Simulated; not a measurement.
# What r²SCAN and HSE06 cost for Ge63As

The system is a supercell of composition Ge63As. A run at the HSE06 level (64 atoms, 1×1×1 shifted k mesh) took 2.1 min, on one NVIDIA GB300 GPU and 8 threads of an Arm Neoverse V2.

Cell: 64 atoms, edges of 11.351 Å, angles of 90°, 22.85 Å³ per atom. Single points with forces, populations and analysis of states, computed with an electronic-structure code. Settings: a 1×1×1 shifted k mesh; spin-polarised; symmetry off. Each run used one NVIDIA GB300 GPU and 8 threads of an Arm Neoverse V2.
- r²SCAN (plane waves to 500 eV with PAW): 16 s; gap 0.12 eV, largest force 0.050 eV/Å, net moment 0.99 μB
- HSE06 (plane waves to 420 eV with PAW): 2.1 min; largest force 0.052 eV/Å

No ratio is drawn from the two times, since the runs differ in settings. At one k point in this cell, the results of HSE06 may be off.

The HSE06 run was launched with `dft run in.yaml --threads 8 --pin off --max-ram 118750MiB --runs-dir r --events-out ev --progress --plain --backend cuda --devices 0,`.

Times are wall-clock times, each measured once on a host shared with other jobs, which makes it rough. Other jobs may have used the GPU too. The times of the program are those of a development build of December 2026. With spin, its times can include a search for a lower state. Gaps lie between the cell's highest filled and lowest empty level on the k mesh. The results hold for the settings shown, and need not be converged.
